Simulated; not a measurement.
How long does CCSD(T) take for C3H5Cl2Ga?

C3H5Cl2Ga has 11 atoms, and is taken here with a charge of +1 and with spin multiplicity 2. A run at the CCSD(T)/def2-TZVPP level (295 basis functions) needed 56 s, on one NVIDIA H100 GPU and 2 threads of an AMD EPYC 7R13 (Zen 3).

Neighbour distances: Ga–Cl 2.14 Å, Ga–C 1.96 Å, C–C 1.33 to 1.50 Å, C–H 1.08 to 1.10 Å. Single points, computed with an electronic-structure code. Settings: unrestricted. Hardware for each run: one NVIDIA H100 GPU and 2 threads of an AMD EPYC 7R13 (Zen 3).

Method     Basis                       Energy (hartree)  Correlation energy (hartree)  Wall time  Notes
PBE-D4     def2-TZVPP (295 functions)  −2961.57774       –                             9.5 s
r²SCAN-D4  def2-TZVPP (295 functions)  −2962.25390       –                             21 s
B3LYP-D4   def2-TZVPP (295 functions)  −2962.48678       –                             18 s
PBE0-D4    def2-TZVPP (295 functions)  −2961.69358       –                             13 s
ωB97M-V    def2-TZVPP (295 functions)  −2962.17147       –                             27 s
B2PLYP     def2-TZVPP (295 functions)  −2961.64401       –                             15 s       22 frozen orbitals
MP2        def2-QZVPP (550 functions)  −2960.02509       −1.34347                      35 s       22 frozen orbitals
CCSD(T)    def2-TZVPP (295 functions)  −2959.74787       −1.13661                      56 s       22 frozen orbitals

No ratio to PBE-D4/def2-TZVPP is drawn for the higher levels, because of different settings or searches for a lower state.

The CCSD(T)/def2-TZVPP run was launched with:
    dft run in.yaml --threads 2 --pin off --events-out ev --progress --plain --max-ram 32768MiB --backend cuda --devices 0, --max-vram 18GiB

Each time is the wall time of a single run on a shared host, where other jobs can slow it. Other jobs may have used the GPU too. The program was a development build of December 2026, and later builds may differ in speed. Unless noted, its times include a search for a lower state from other starts. The results hold for the settings shown, and need not be converged.
